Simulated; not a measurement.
# How long does CCSD(T) take for C3H4F2OS?

C3H4F2OS (SMILES O=C(CS)C(F)F) has 11 atoms, and is taken here as neutral and with spin multiplicity 1. A run at the CCSD(T)/def2-SVP level (122 basis functions) needed 21 s, on 2 threads of an Intel Xeon at 2.7 GHz. Every run below took under a minute.

Neighbour distances include: C–S 1.81 Å, C–F 1.36 Å, C–O 1.21 Å, C–C 1.51 to 1.54 Å. Single points, computed with an electronic-structure code. Each one ran with 2 threads of an Intel Xeon at 2.7 GHz.

| Method | Basis | Energy (hartree) | Correlation energy (hartree) | Wall time | Notes |
| --- | --- | --- | --- | --- | --- |
| MP2 | def2-TZVPP (284 functions) | −788.75005 | −1.38610 | 11 s | 11 frozen orbitals |
| CCSD(T) | def2-SVP (122 functions) | −787.90627 | −1.15391 | 21 s | 11 frozen orbitals |

No ratio is drawn from the two times, since the runs differ in settings.

Another geometry was used too. Neighbour distances include: C–S 1.82 Å, C–F 1.35 Å, C–O 1.20 Å, C–C 1.49 to 1.55 Å. Single point, computed with an electronic-structure code. Settings: def2-SVP (122 functions); no search from other starts. r²SCAN-D4 took 2.2 s on 2 threads of an Intel Xeon at 2.7 GHz. Result: energy −789.17263 hartree.

The CCSD(T)/def2-SVP run was launched with `dft run input.yaml --threads 2 --pin off --max-ram 4350MiB --events-out events.jsonl --progress --plain --runs-dir runs`.

Times are wall-clock times, each measured once on a host shared with other jobs, which makes it rough. The program was a development build of December 2026, and later builds may differ in speed. Unless noted, its times include a search for a lower state from other starts. Results belong to these settings; their convergence is not shown here.
